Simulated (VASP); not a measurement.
# How long does r²SCAN50 take for CdBr?

The system is a crystal of composition CdBr. A relaxation of cell and atoms at the r²SCAN50 level (2 atoms, 4×4×3 k mesh) finished in 26 min in VASP, with 1 MPI rank on an Intel Xeon Platinum 8559C (Emerald Rapids).

Starting cell: 2 atoms, space group P4/mmm, edges of 3.363, 3.363 and 4.844 Å, angles of 90°, 27.39 Å³ per atom. Relaxations of cell and atoms, run with VASP 6.6.1. Settings: plane waves to 600 eV with PAW (Br, Cd); no spin polarisation.
- PBE (16×16×12 mesh): 26 min with 1 MPI rank on an Intel Xeon Platinum 8375C (Ice Lake); relaxed volume 26.79 Å³/atom, no gap
- r²SCAN (8×8×6 mesh): 18 min with 1 MPI rank on an Intel Xeon Platinum 8559C (Emerald Rapids); relaxed volume 25.81 Å³/atom, no gap
- r²SCAN50 (4×4×3 mesh; PRECFOCK = Fast): 26 min with 1 MPI rank on an Intel Xeon Platinum 8559C (Emerald Rapids); relaxed volume 25.28 Å³/atom, no gap

No ratio to PBE is drawn for r²SCAN or r²SCAN50, since the runs differ in hardware and settings. The time of r²SCAN50 includes a first step with PBE, which took 8.9 s.

Each step of the r²SCAN50 run was launched with `mpirun -np 1 vasp_std > vasp.out`.

Each time is the wall time of a single run on a host shared with other jobs, which makes it rough. The 4×4×3 mesh is coarse, and a denser one would cost more. The results hold for the settings shown, and need not be converged.
